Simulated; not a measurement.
# What PBEsol and HSE06 cost for Sr31CrO32

The system is a supercell of composition Sr31CrO32. A run at the HSE06 level (64 atoms, 1×1×1 shifted k mesh) needed 24 s, on one NVIDIA GB200 GPU and 8 threads of an Arm Neoverse V2. Every run below took under a minute.

Cell: 64 atoms, edges of 10.245 Å, angles of 90°, 16.80 Å³ per atom. Single point with forces, populations and analysis of states, computed with an electronic-structure code. Settings: plane waves to 420 eV with PAW; a 1×1×1 shifted k mesh; no spin polarisation; symmetry off. HSE06 took 24 s on one NVIDIA GB200 GPU and 8 threads of an Arm Neoverse V2. Result: gap 2.47 eV, largest force 0.855 eV/Å.

The forces show that the atoms are well away from equilibrium.

Starting cell: 64 atoms, edges of 10.245 Å, angles of 90°, 16.80 Å³ per atom. Its atoms' positions may differ from those above. Relaxation of the atoms, run with an electronic-structure code. Further output: populations. Settings: plane waves to 420 eV with PAW; a 1×1×1 shifted k mesh; spin-polarised; symmetry off. PBEsol took 12 s on one NVIDIA GB200 GPU and 8 threads of an Arm Neoverse V2. Result: gap 0.85 eV, net moment 4.00 μB.

The HSE06 run was launched with `dft run in.yaml --threads 8 --pin off --max-ram 118750MiB --runs-dir r --events-out ev --progress --plain --backend cuda --devices 0, --max-vram 170GiB`.

Each time is the wall time of a single run on a shared host, where other jobs can slow it. Other jobs may have used the GPU too. The program was a development build of December 2026, and later builds may differ in speed. With spin, its times can include a search for a lower state. Gaps lie between the cell's highest filled and lowest empty level on the k mesh. The results hold for the settings shown, and need not be converged.
